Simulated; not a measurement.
# Timings for SnSi2H4F: MP2 and CCSD(T)

SnSi2H4F has 8 atoms, and is taken here with a charge of +1 and with spin multiplicity 1. A run at the CCSD(T)/def2-SVP level (96 basis functions) needed 23 s, on 1 thread of an Arm Neoverse N1. Every run below took under a minute.

Neighbour distances include: Sn–Si 2.86 to 2.92 Å, Sn–F 2.21 Å, Si–Si 2.44 Å, Si–F 1.83 Å. Single points, computed with an electronic-structure code. Settings: core potential. Each run used 1 thread of an Arm Neoverse N1.

| Method | Basis | Energy (hartree) | Correlation energy (hartree) | Wall time | Notes |
| --- | --- | --- | --- | --- | --- |
| MP2 | def2-TZVPP (221 functions) | −893.59667 | −0.79769 | 20 s | 15 frozen orbitals |
| CCSD(T) | def2-SVP (96 functions) | −892.99487 | −0.53904 | 23 s | 15 frozen orbitals |

No ratio is drawn from the two times, since the runs differ in settings.

The CCSD(T)/def2-SVP run was launched with `dft run input.yaml --threads 1 --pin off --max-ram 2610MiB --events-out events.jsonl --progress --plain --runs-dir runs`.

Times are wall-clock times, each measured once on a host shared with other jobs, which makes it rough. The program was a development build of December 2026, and later builds may differ in speed. Unless noted, its times include a search for a lower state from other starts. The results hold for the settings shown, and need not be converged.
